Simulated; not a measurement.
# What HF and r²SCAN cost for C2H5FIn

C2H5FIn (SMILES C[CH](F)[InH]) has 9 atoms, and is taken here as neutral and with spin multiplicity 2. A run at the r²SCAN-D4/def2-SVP level (93 basis functions) took 3.9 s, on 2 threads of an Arm Neoverse V2. Every run below took under ten seconds.

Neighbour distances include: In–C 2.53 Å, C–F 1.41 Å, C–C 1.49 Å, In–H 2.14 Å. Single points, computed with an electronic-structure code. Settings: unrestricted. Each run used 2 threads of an Arm Neoverse V2.
- r²SCAN-D4 (def2-SVP, 93 functions; no search from other starts; core potential): 3.9 s; energy −368.94869 hartree
- HF (STO-3G, 47 functions): 1.0 s; energy −5858.48104 hartree

No ratio is drawn from the two times, since the runs differ in settings.

The r²SCAN-D4/def2-SVP run was launched with `dft run input.yaml --threads 2 --pin off --max-ram 4350MiB --events-out events.jsonl --progress --plain --runs-dir runs`.

Times are wall-clock times, each measured once on a host shared with other jobs, which makes it rough. The program was a development build of December 2026, and later builds may differ in speed. Unless noted, its times include a search for a lower state from other starts. The results hold for the settings shown, and need not be converged.
